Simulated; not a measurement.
# Timings for Si63H3: PBE and HSE06

The system is a supercell of composition Si63H3. A run at the HSE06 level (66 atoms, 2×2×2 k mesh) needed 18 min, on 16 threads of an Arm Neoverse V2.

Cell: 66 atoms, edges of 10.862 Å, angles of 90°, 19.42 Å³ per atom. Single point with forces and populations, run with an electronic-structure code. Settings: plane waves to 420 eV with PAW; a 2×2×2 k mesh; spin-polarised. HSE06 took 18 min on 16 threads of an Arm Neoverse V2. Result: gap 0.86 eV, largest force 0.221 eV/Å, net moment 1.00 μB.

Starting cell: 66 atoms, edges of 10.862 Å, angles of 90°, 19.42 Å³ per atom. Its atoms' positions may differ from those above. Relaxation of the atoms, run with an electronic-structure code. Further output: populations and fields on a grid. Settings: plane waves to 420 eV with PAW; a 2×2×2 k mesh; spin-polarised. PBE took 2.5 min on 8 threads of an AMD EPYC 9R45 (Zen 5). Result: gap 0.20 eV, net moment 1.00 μB.

The HSE06 run was launched with `dft run input.yaml --threads 16 --pin off --max-ram 61440MiB --backend cpu --events-out ev --progress --plain --runs-dir out`.

Each time is the wall time of a single run on a shared host, where other jobs can slow it. The program was a development build of December 2026, and later builds may differ in speed. With spin, its times can include a search for a lower state. Gaps lie between the cell's highest filled and lowest empty level on the k mesh. Some runs may not have reached the lowest state. The results hold for the settings shown, and need not be converged.
